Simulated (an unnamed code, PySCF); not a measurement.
# C5H8ClF at 4 levels of theory: results, times and hardware

C5H8ClF (SMILES FC1CCC(Cl)C1) has 15 atoms, and is taken here as neutral and with spin multiplicity 1. A run at the CCSD(T)/def2-SVP level (142 basis functions) took 84 s in the unnamed code, on 2 threads of an Intel Xeon at 2.5 GHz (Skylake/Cascade Lake).

Neighbour distances: C–Cl 1.83 Å, C–F 1.40 Å, C–C 1.53 to 1.55 Å, C–H 1.10 Å. Single points, computed with the unnamed code. Each one ran with 2 threads of an Intel Xeon at 2.5 GHz (Skylake/Cascade Lake).
- MP2 (def2-TZVPP, 340 functions; 11 frozen orbitals): 42 s; energy −754.35078 hartree, correlation energy −1.28425 hartree
- CCSD(T) (def2-SVP, 142 functions; 11 frozen orbitals): 84 s; energy −753.68213 hartree, correlation energy −1.11062 hartree

No cost ratio is given, since the runs differ in settings.

Another geometry was used too. Neighbour distances: C–Cl 1.79 Å, C–F 1.38 Å, C–C 1.52 to 1.54 Å, C–H 1.09 to 1.10 Å. NMR calculation, run with PySCF 2.14.0 (with in-house routines). Settings: pcSseg-1 (166 functions); density fitting; PBE0. Result: mean C shielding 129.7 ppm, mean H shielding 28.82 ppm, HOMO–LUMO gap 9.04 eV.

Another geometry was used too. Neighbour distances: C–Cl 1.78 Å, C–F 1.38 Å, C–C 1.53 to 1.54 Å, C–H 1.09 Å. Single point, computed with the unnamed code. Settings: def2-SVP (142 functions); no search from other starts. r²SCAN-D4 took 7.2 s on 2 threads of an Intel Xeon at 2.5 GHz (Skylake/Cascade Lake). Result: energy −754.83976 hartree, HOMO–LUMO gap 7.26 eV.

The CCSD(T)/def2-SVP run was launched with `dft run input.yaml --threads 2 --pin off --max-ram 5220MiB --events-out events.jsonl --progress --plain --runs-dir runs`.

Each time is the wall time of a single run on a shared host, where other jobs can slow it. The times of the unnamed code are those of a development build of December 2026. Unless noted, its times include a search for a lower state from other starts. The results hold for the settings shown, and need not be converged.
